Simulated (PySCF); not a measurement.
How long does PBE0 take for C9H14N2?

C9H14N2 (SMILES CCC(C#N)CC(C#N)CC) has 25 atoms, and is taken here as neutral and with spin multiplicity 1. An NMR calculation at the PBE0/pcSseg-1 level (257 basis functions) took 51 s in PySCF, on 1 thread of an Arm Neoverse V2. Every run below took under a minute.

Neighbour distances: C–N 1.14 Å, C–C 1.44 to 1.54 Å, C–H 1.09 to 1.10 Å. NMR calculations, run with PySCF 2.14.0 (with in-house routines). Settings: density fitting. Each one ran with 1 thread of an Arm Neoverse V2.

Method  Basis                     Mean C shielding (ppm)  Mean H shielding (ppm)  HOMO–LUMO gap (eV)  Wall time
LDA     6-31G* (182 functions)    148.1                   30.11                   7.36                43 s
PBE0    pcSseg-1 (257 functions)  136.8                   30.09                   9.62                51 s

No cost ratio is given, since the runs differ in settings.

Each time is the wall time of a single run on a shared host, where other jobs can slow it. The results hold for the settings shown, and need not be converged.
